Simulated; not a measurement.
Al10As10H30: results and run times by method

Al10As10H30 has 50 atoms, and is taken here with a charge of −1 and with spin multiplicity 2. A run at the PBE-QIDH/def2-SVP level (650 basis functions) needed 35 s, on one NVIDIA H100 GPU and 5 threads of an AMD EPYC 7R13 (Zen 3), building on an earlier run. Every run below took under a minute.

Neighbour distances: Al–As 2.46 to 2.56 Å, As–H 1.51 Å, Al–H 1.59 to 1.60 Å. Single points, run with an electronic-structure code. Settings: def2-SVP (650 functions); unrestricted; no search from other starts; density fitting. Hardware for each run: one NVIDIA H100 GPU and 5 threads of an AMD EPYC 7R13 (Zen 3).

Method    Energy (hartree)  Wall time  Notes
PBE-D4    −24793.37460      22 s       started from an earlier run
PBE0-D4   −24794.32445      28 s
PBE-QIDH  −24789.94348      35 s       140 frozen orbitals; started from an earlier run

No ratio to PBE-D4 is drawn for PBE0-D4 or PBE-QIDH, because of different settings or a start from an earlier run. The highest filled level lies above zero in at least one run, where the extra charge is then held only by the finite basis. A busy host probably lengthened the run of PBE-D4.

The PBE-QIDH run was launched with:
    dft run in.yaml --threads 5 --pin off --events-out ev --progress --plain --max-ram 66560MiB --backend cuda --devices 0, --max-vram 37GiB

Times are wall-clock times, each measured once on a shared host, where other jobs can slow it. Other jobs may have used the GPU too. The times of the program are those of a development build of December 2026. Results belong to these settings; their convergence is not shown here.
